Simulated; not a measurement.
# The cost of calculations on C6H5

C6H5 (SMILES [C-]#CC1=CCC1) has 11 atoms, and is taken here with a charge of −1 and with spin multiplicity 1. A run at the CCSD(T)/def2-SVPD level (160 basis functions) needed 55 s, on 2 threads of an Intel Xeon at 2.7 GHz.

Neighbour distances: C–C 1.26 to 1.56 Å, C–H 1.10 to 1.11 Å. Single points, computed with an electronic-structure code. Each run used 2 threads of an Intel Xeon at 2.7 GHz.

| Method | Basis | Energy (hartree) | Correlation energy (hartree) | HOMO–LUMO gap (eV) | Wall time | Notes |
| --- | --- | --- | --- | --- | --- | --- |
| PBE0 | def2-SVPD (160 functions) | −231.07807 | – | 5.14 | 5.4 s | also forces |
| MP2 | def2-TZVPPD (307 functions) | −231.01224 | −0.96170 | – | 19 s | 6 frozen orbitals |
| CCSD(T) | def2-SVPD (160 functions) | −230.70690 | −0.90423 | – | 55 s | 6 frozen orbitals |

No ratio to PBE0/def2-SVPD is drawn for MP2/def2-TZVPPD or CCSD(T)/def2-SVPD, since the runs differ in settings.

Another geometry was used too. Neighbour distances: C–C 1.25 to 1.54 Å, C–H 1.08 to 1.10 Å. Single point, computed with an electronic-structure code. Settings: def2-SVPD (160 functions); no search from other starts. r²SCAN-D4 took 3.0 s on 2 threads of an Intel Xeon at 2.7 GHz. Result: energy −231.21453 hartree.

The CCSD(T)/def2-SVPD run was launched with `dft run input.yaml --threads 2 --pin off --max-ram 5220MiB --events-out events.jsonl --progress --plain --runs-dir runs`.

Times are wall-clock times, each measured once on a host shared with other jobs, which makes it rough. The program was a development build of December 2026, and later builds may differ in speed. Unless noted, its times include a search for a lower state from other starts. The results hold for the settings shown, and need not be converged.
